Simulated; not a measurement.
# What PBE and PBE0 cost for Si17H25

Si17H25 has 42 atoms, and is taken here with a charge of −1 and with spin multiplicity 3, which need not be its ground state. A run at the PBE0-D4/def2-TZVP level (779 basis functions) needed 19 s, on one NVIDIA H100 GPU and 2 threads of an AMD EPYC 7R13 (Zen 3). Every run below took under a minute.

Neighbour distances: Si–Si 2.35 to 2.41 Å, Si–H 1.51 to 1.52 Å. No bond of normal length joins Si17H24 and H, which come within 1.84 Å. Single points, run with an electronic-structure code. Settings: def2-TZVP (779 functions); unrestricted; no search from other starts; density fitting. Each one ran with one NVIDIA H100 GPU and 2 threads of an AMD EPYC 7R13 (Zen 3).

| Method | Energy (hartree) | Wall time | Notes |
| --- | --- | --- | --- |
| PBE-D4 | −4934.22746 | 12 s | started from an earlier run |
| revPBE-D4 | −4935.86144 | 16 s | started from an earlier run |
| PBE0-D4 | −4934.70418 | 19 s |  |

No ratio to PBE-D4 is drawn for PBE0-D4, since the runs differ in settings. The highest filled level lies above zero in at least one run, where the extra charge is then held only by the finite basis.

The PBE0-D4 run was launched with `dft run in.yaml --threads 2 --pin off --events-out ev --progress --plain --max-ram 32768MiB --backend cuda --devices 0, --max-vram 18GiB`.

Each time is the wall time of a single run on a host shared with other jobs, which makes it rough. Other jobs may have used the GPU too. The program was a development build of December 2026, and later builds may differ in speed. The results hold for the settings shown, and need not be converged.
